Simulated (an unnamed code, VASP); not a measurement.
MgZr at 3 levels of theory: results, times and hardware

The system is a crystal of composition MgZr. A run at the r²SCAN level (2 atoms, 6×6×6 k mesh) finished in 36 s in VASP, with 1 MPI rank on an Intel Xeon Platinum 8488C (Sapphire Rapids).

Cell: 2 atoms, space group Pm-3m, edges of 3.527 Å, angles of 90°, 21.93 Å³ per atom. Single points, run with VASP 6.6.1. Settings: no spin polarisation.

Method  Basis                    k mesh    Gap (eV)  Pressure (GPa)  Wall time  Hardware                                                 Notes
LDA     PAW (Mg, Zr_sv), 520 eV  14×14×14  none      −5.0            21 s       1 MPI rank, Intel Xeon 6975P-C (Granite Rapids)
PBE     PAW (Mg, Zr_sv), 520 eV  8×8×8     none      −0.3            14 s       1 MPI rank, Intel Xeon Platinum 8559C (Emerald Rapids)   also fields on a grid
r²SCAN  PAW (Mg, Zr_sv), 660 eV  6×6×6     none      −0.5            36 s       1 MPI rank, Intel Xeon Platinum 8488C (Sapphire Rapids)

No ratio to PBE is drawn for r²SCAN, since the runs differ in hardware and settings. The time of r²SCAN includes a first step with PBE, which took 8.2 s.

Starting cell: 2 atoms, space group Pm-3m, edges of 3.468 Å, angles of 90°, 20.86 Å³ per atom. Relaxation of cell and atoms, run with the unnamed code. Settings: plane waves to 500 eV with PAW; a 12×12×12 k mesh; no spin polarisation. r²SCAN result: relaxed volume 21.83 Å³/atom, no gap.

Each step of the r²SCAN (VASP) run was launched with:
    mpirun -np 1 vasp_std > vasp.out

Each time is the wall time of a single run on a host shared with other jobs, which makes it rough. The unnamed code was a development build of December 2026. Results belong to these settings; their convergence is not shown here.
